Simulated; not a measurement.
# CH5AlNO: results and run times by method

CH5AlNO has 9 atoms, and is taken here as neutral and with spin multiplicity 2. A run at the r²SCAN-D4/def2-SVP level (85 basis functions) needed 2.0 s, on 2 threads of an Arm Neoverse V2.

Neighbour distances include: Al–O 1.75 Å, Al–N 2.18 Å, Al–C 2.37 Å, C–O 1.34 Å. Single points, computed with an electronic-structure code. Settings: unrestricted. Each run used 2 threads of an Arm Neoverse V2.

| Method | Basis | Energy (hartree) | Wall time | Notes |
| --- | --- | --- | --- | --- |
| r²SCAN-D4 | def2-SVP (85 functions) | −413.18052 | 2.0 s | no search from other starts |
| HF | STO-3G (29 functions) | −406.91987 | 0.12 s |  |

No ratio is drawn from the two times, since the runs differ in settings.

The r²SCAN-D4/def2-SVP run was launched with `dft run input.yaml --threads 2 --pin off --max-ram 4350MiB --events-out events.jsonl --progress --plain --runs-dir runs`.

Times are wall-clock times, each measured once on a shared host, where other jobs can slow it. The times of the program are those of a development build of December 2026. Unless noted, its times include a search for a lower state from other starts. The results hold for the settings shown, and need not be converged.
